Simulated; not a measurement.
# SnSiCl2: results and run times by method

SnSiCl2 (SMILES [Si]=[Sn]([Cl])[Cl]) has 4 atoms, and is taken here as neutral and with spin multiplicity 1. A run at the r²SCAN-D4/def2-SVP level (80 basis functions) needed 1.5 s, on 2 threads of an Arm Neoverse V1. Every run below took under ten seconds.

Neighbour distances: Sn–Cl 2.44 Å, Sn–Si 2.61 Å. Single points, run with an electronic-structure code. Each one ran with 2 threads of an Arm Neoverse V1.

| Method | Basis | Energy (hartree) | Wall time | Notes |
| --- | --- | --- | --- | --- |
| r²SCAN-D4 | def2-SVP (80 functions) | −1423.80461 | 1.5 s | no search from other starts; core potential |
| HF | STO-3G (54 functions) | −7158.05661 | 0.74 s |  |

No cost ratio is given, since the runs differ in settings.

The r²SCAN-D4/def2-SVP run was launched with `dft run input.yaml --threads 2 --pin off --max-ram 4350MiB --events-out events.jsonl --progress --plain --runs-dir runs`.

Times are wall-clock times, each measured once on a shared host, where other jobs can slow it. The times of the program are those of a development build of December 2026. Unless noted, its times include a search for a lower state from other starts. Results belong to these settings; their convergence is not shown here.
